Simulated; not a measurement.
# Timings for CHBBr: HF and r²SCAN

CHBBr (SMILES B=[C+]Br) has 4 atoms, and is taken here with a charge of +1 and with spin multiplicity 1. A run at the r²SCAN-D4/def2-SVP level (65 basis functions) took 13 s, on 1 thread of an AMD EPYC (Zen 3). Every run below took under a minute.

Neighbour distances: C–Br 1.74 Å, B–C 1.39 Å, B–H 1.15 Å. Single points, computed with an electronic-structure code. Hardware for each run: 1 thread of an AMD EPYC (Zen 3).

| Method | Basis | Energy (hartree) | Wall time | Notes |
| --- | --- | --- | --- | --- |
| r²SCAN-D4 | def2-SVP (65 functions) | −2636.81370 | 13 s | no search from other starts |
| HF | STO-3G (29 functions) | −2606.61503 | 1.8 s |  |

No cost ratio is given, since the runs differ in settings.

The r²SCAN-D4/def2-SVP run was launched with `dft run input.yaml --threads 1 --pin off --max-ram 2610MiB --events-out events.jsonl --progress --plain --runs-dir runs`.

Each time is the wall time of a single run on a host shared with other jobs, which makes it rough. The program was a development build of December 2026, and later builds may differ in speed. Unless noted, its times include a search for a lower state from other starts. The results hold for the settings shown, and need not be converged.
